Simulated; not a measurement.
What LDA and CCSD(T) cost for CH5ClOSi2

CH5ClOSi2 (SMILES [SiH3]C1(Cl)O[SiH2]1) has 10 atoms, and is taken here as neutral and with spin multiplicity 1. A run at the CCSD(T)/def2-TZVPP level (258 basis functions) took 42 s, on 4 threads of an AMD EPYC 9R45 (Zen 5). Every run below took under a minute.

Neighbour distances include: C–Cl 1.78 Å, Si–O 1.67 Å, Si–C 1.82 to 1.88 Å, C–O 1.45 Å. Single points, run with an electronic-structure code. Each run used 4 threads of an AMD EPYC 9R45 (Zen 5).

Method      Basis                       Energy (hartree)  Correlation energy (hartree)  HOMO–LUMO gap (eV)  Dipole (D)  Wall time  Notes
LDA         def2-TZVPP (258 functions)  −1150.85447       –                             4.18                –           0.70 s
BLYP-D4     def2-TZVPP (258 functions)  −1155.55587       –                             4.21                –           1.1 s
B97M-V      def2-TZVPP (258 functions)  −1155.28521       –                             4.69                –           3.1 s
r²SCAN-D4   def2-TZVPP (258 functions)  −1155.43489       –                             4.70                2.45        2.0 s      also forces
HSE06-D4    def2-TZVPP (258 functions)  −1155.03045       –                             5.50                –           1.6 s
PBE0-D4     def2-TZVPP (258 functions)  −1155.05743       –                             6.27                –           1.6 s
r²SCANh-D4  def2-TZVPP (258 functions)  −1155.42239       –                             5.45                –           2.2 s
PBE-QIDH    def2-TZVPP (258 functions)  −1154.77804       –                             –                   –           2.5 s      17 frozen orbitals
MP2         def2-QZVPP (474 functions)  −1153.99200       −0.90234                      –                   –           8.0 s      17 frozen orbitals
RPA@PBE     def2-TZVPP (258 functions)  −1154.38706       −1.40909                      –                   –           1.8 s      17 frozen orbitals
CCSD(T)     def2-TZVPP (258 functions)  −1153.97697       −0.92383                      –                   –           42 s       17 frozen orbitals

With matching settings and hardware, PBE-QIDH/def2-TZVPP took about 2.4 times as long as BLYP-D4/def2-TZVPP, RPA@PBE/def2-TZVPP about 1.7 times and CCSD(T)/def2-TZVPP about 40 times. No ratio to BLYP-D4/def2-TZVPP is drawn for r²SCAN-D4/def2-TZVPP or MP2/def2-QZVPP, since the runs differ in settings.

The CCSD(T)/def2-TZVPP run was launched with:
    dft run in.yaml --threads 4 --pin off --events-out ev --progress --plain --max-ram 10444MiB

Each time is the wall time of a single run on a host shared with other jobs, which makes it rough. The program was a development build of December 2026, and later builds may differ in speed. Unless noted, its times include a search for a lower state from other starts. Results belong to these settings; their convergence is not shown here.
